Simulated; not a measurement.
# How long does CCSDT(Q) take for Si2HO?

Si2HO has 4 atoms, and is taken here with a charge of +1 and with spin multiplicity 3, which need not be its ground state. A run at the CCSDT(Q)/cc-pVDZ level (55 basis functions) took 1.8 min, on 1 thread of an Arm Neoverse V2. Every run below took under five minutes.

Neighbour distances: Si–Si 2.29 Å, Si–O 1.53 Å, Si–H 1.50 Å. Single points, run with an electronic-structure code. Hardware for each run: 1 thread of an Arm Neoverse V2.

| Method | Basis | Energy (hartree) | Correlation energy (hartree) | Wall time | Notes |
| --- | --- | --- | --- | --- | --- |
| PBE | cc-pVDZ (55 functions) | −654.01247 | – | 4.8 s | unrestricted |
| r²SCAN | cc-pVDZ (55 functions) | −654.28742 | – | 13 s | unrestricted; also forces |
| HF | cc-pVDZ (55 functions) | −652.91605 | – | 4.5 s | unrestricted |
| B3LYP | cc-pVDZ (55 functions) | −654.40687 | – | 5.5 s | unrestricted |
| HSE06 | cc-pVDZ (55 functions) | −654.03078 | – | 6.5 s | unrestricted |
| ωB97X-V | cc-pVDZ (55 functions) | −654.23119 | – | 17 s | unrestricted |
| B2PLYP | cc-pVDZ (55 functions) | −654.06073 | – | 7.5 s | 11 frozen orbitals; unrestricted |
| MP2 | cc-pVDZ (55 functions) | −653.23599 | −0.34822 | 5.5 s | 11 frozen orbitals; restricted open-shell |
| RPA@PBE | cc-pVDZ (55 functions) | −653.42281 | −0.57568 | 8.0 s | 11 frozen orbitals; unrestricted |
| FIC-NEVPT4(SD)(6,5) | STO-3G (24 functions) | −645.45122 | – | 1.6 s | frozen core; restricted open-shell |
| CCSD(T) | cc-pVDZ (55 functions) | −653.26963 | −0.38186 | 26 s | 11 frozen orbitals; restricted open-shell; also forces |
| CCSDT(Q) | cc-pVDZ (55 functions) | −653.27330 | −0.38552 | 1.8 min | 11 frozen orbitals; restricted open-shell |

No ratio to PBE/cc-pVDZ is drawn for the higher levels, because of different settings or searches for a lower state. ⟨S²⟩ of the unrestricted determinant reaches 2.76, against 2.00 for a pure spin state. CCSDT(Q)/cc-pVDZ lies 3.67 millihartree below CCSD(T)/cc-pVDZ.

The CCSDT(Q)/cc-pVDZ run was launched with `dft run in.yaml --threads 1 --pin off --events-out ev --progress --plain --max-ram 2393MiB`.

Each time is the wall time of a single run on a shared host, where other jobs can slow it. The times of the program are those of a development build of December 2026. Unless noted, its times include a search for a lower state from other starts. Results belong to these settings; their convergence is not shown here.
